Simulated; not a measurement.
# VCl3 at 6 levels of theory: results, times and hardware

VCl3 has 4 atoms, and is taken here as neutral and with spin multiplicity 5, which need not be its ground state. A run at the RPA@PBE/def2-TZVP level (156 basis functions) finished in 3.9 s, on 4 threads of an Arm Neoverse V1, building on an earlier run.

Neighbour distances: V–Cl 2.20 to 2.38 Å. Single points, computed with an electronic-structure code. Settings: def2-TZVP (156 functions); unrestricted; no search from other starts; started from an earlier run. Each one ran with 4 threads of an Arm Neoverse V1.

| Method | Energy (hartree) | Correlation energy (hartree) | Wall time | Notes |
| --- | --- | --- | --- | --- |
| PBE-D4 | −2323.94215 | – | 2.9 s |  |
| r²SCAN-D4 | −2324.61503 | – | 14 s |  |
| B3LYP-D4 | −2324.79658 | – | 9.5 s |  |
| PBE0-D4 | −2324.06749 | – | 7.5 s |  |
| r²SCANh-D4 | −2324.59878 | – | 20 s |  |
| RPA@PBE | −2322.90298 | −1.45191 | 3.9 s | 20 frozen orbitals |

No ratio to PBE-D4 is drawn for the higher levels, because of a start from an earlier run.

The RPA@PBE run was launched with `dft run in.yaml --threads 4 --pin off --events-out ev --progress --plain --max-ram 3916MiB`.

Times are wall-clock times, each measured once on a host shared with other jobs, which makes it rough. The program was a development build of December 2026, and later builds may differ in speed. Results belong to these settings; their convergence is not shown here.
